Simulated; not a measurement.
# The cost of calculations on C5H7NO3

C5H7NO3 (SMILES N=C(O)C1CC(O)=CO1) has 16 atoms, and is taken here as neutral and with spin multiplicity 1. A run at the r²SCAN-D4/def2-SVP level (161 basis functions) needed 2.6 s, on 2 threads of an Intel Xeon Platinum 8488C (Sapphire Rapids). Every run below took under ten seconds.

Neighbour distances include: C–O 1.33 to 1.43 Å, C–N 1.26 Å, C–C 1.33 to 1.54 Å, O–H 0.96 to 0.97 Å. Single points, run with an electronic-structure code. Each one ran with 2 threads of an Intel Xeon Platinum 8488C (Sapphire Rapids).

| Method | Basis | Energy (hartree) | HOMO–LUMO gap (eV) | Wall time | Notes |
| --- | --- | --- | --- | --- | --- |
| r²SCAN-D4 | def2-SVP (161 functions) | −474.51517 | 4.16 | 2.6 s | no search from other starts |
| HF | STO-3G (52 functions) | −466.30544 | – | 0.40 s |  |

No ratio is drawn from the two times, since the runs differ in settings.

The r²SCAN-D4/def2-SVP run was launched with `dft run input.yaml --threads 2 --pin off --max-ram 5220MiB --events-out events.jsonl --progress --plain --runs-dir runs`.

Each time is the wall time of a single run on a shared host, where other jobs can slow it. The times of the program are those of a development build of December 2026. Unless noted, its times include a search for a lower state from other starts. The results hold for the settings shown, and need not be converged.
